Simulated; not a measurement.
# What HF and B3LYP cost for HfNH6O3Cl

HfNH6O3Cl has 12 atoms, and is taken here as neutral and with spin multiplicity 1. A geometry optimisation at the B3LYP-D4/def2-SVP level (136 basis functions) finished in 94 s, on 4 threads of an Arm Neoverse V2. Every run below took under five minutes.

Neighbour distances at the start include: Hf–O 1.93 Å, Hf–N 2.17 Å, Cl–H 1.34 Å, O–H 0.96 Å. No bond of normal length joins HfNH5O3 and HCl, which come within 2.25 Å. Geometry optimisation, computed with an electronic-structure code. Settings: def2-SVP (136 functions); core potential. B3LYP-D4 took 94 s on 4 threads of an Arm Neoverse V2. Result: energy −792.25157 hartree, dipole 2.87 D.

Neighbour distances at the start include: Hf–O 1.93 to 1.94 Å, Hf–N 2.17 Å, Cl–H 1.33 Å, O–H 0.94 Å. No bond of normal length joins HfNH5O3 and HCl, which come within 2.26 Å. Geometry optimisation, computed with an electronic-structure code. Settings: def2-SVP (136 functions); core potential. HF took 18 s on 4 threads of an Intel Xeon Platinum 8581C (Emerald Rapids). Result: energy −789.39103 hartree, dipole 2.91 D.

The B3LYP-D4 run was launched with `dft run input.yaml --threads 4 --pin off --max-ram 5120MiB --backend cpu --events-out ev --progress --plain --runs-dir out`.

Times are wall-clock times, each measured once on a host shared with other jobs, which makes it rough. The program was a development build of December 2026, and later builds may differ in speed. Unless noted, its times include a search for a lower state from other starts. Results belong to these settings; their convergence is not shown here.
